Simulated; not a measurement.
# Timings for C2H6O2: PBE, MP2 and more

C2H6O2 has 10 atoms, and is taken here with a charge of +1 and with spin multiplicity 2. A run at the MP2/def2-QZVPP level (404 basis functions) finished in 17 s, on 4 threads of an Intel Xeon at 2.7 GHz. Every run below took under five minutes.

Neighbour distances: C–O 1.32 Å, C–C 1.84 Å, O–H 0.97 Å, C–H 1.09 Å. Single points, computed with an electronic-structure code. Settings: unrestricted. Each one ran with 4 threads of an Intel Xeon at 2.7 GHz.

| Method | Basis | Energy (hartree) | Correlation energy (hartree) | Wall time | Notes |
| --- | --- | --- | --- | --- | --- |
| LDA | def2-TZVPP | −228.18494 | – | 1.4 s |  |
| PBE-D4 | def2-TZVPP | −229.75532 | – | 2.5 s |  |
| r²SCAN-D4 | def2-TZVPP | −229.89281 | – | 3.8 s |  |
| B3LYP-D4 | def2-TZVPP | −230.02314 | – | 3.1 s |  |
| PBE0-D4 | def2-SVP (86 functions) | −229.48573 | – | 1.1 s |  |
| ωB97M-V | def2-TZVPP | −229.91406 | – | 8.0 s |  |
| B2PLYP | def2-TZVPP | −229.83455 | – | 4.7 s | 4 frozen orbitals |
| MP2 | def2-QZVPP (404 functions) | −229.58058 | −0.85749 | 17 s | 4 frozen orbitals |
| CCSD(T) | def2-TZVPP | −229.57218 | −0.86000 | 2.7 min | 4 frozen orbitals |

No ratio to PBE-D4/def2-TZVPP is drawn for the higher levels, because of different settings or searches for a lower state.

The MP2/def2-QZVPP run was launched with `dft run input.yaml --threads 4 --pin off --max-ram 10240MiB --backend cpu --events-out ev --progress --plain --runs-dir out`.

Each time is the wall time of a single run on a shared host, where other jobs can slow it. The times of the program are those of a development build of December 2026. Unless noted, its times include a search for a lower state from other starts. Results belong to these settings; their convergence is not shown here.
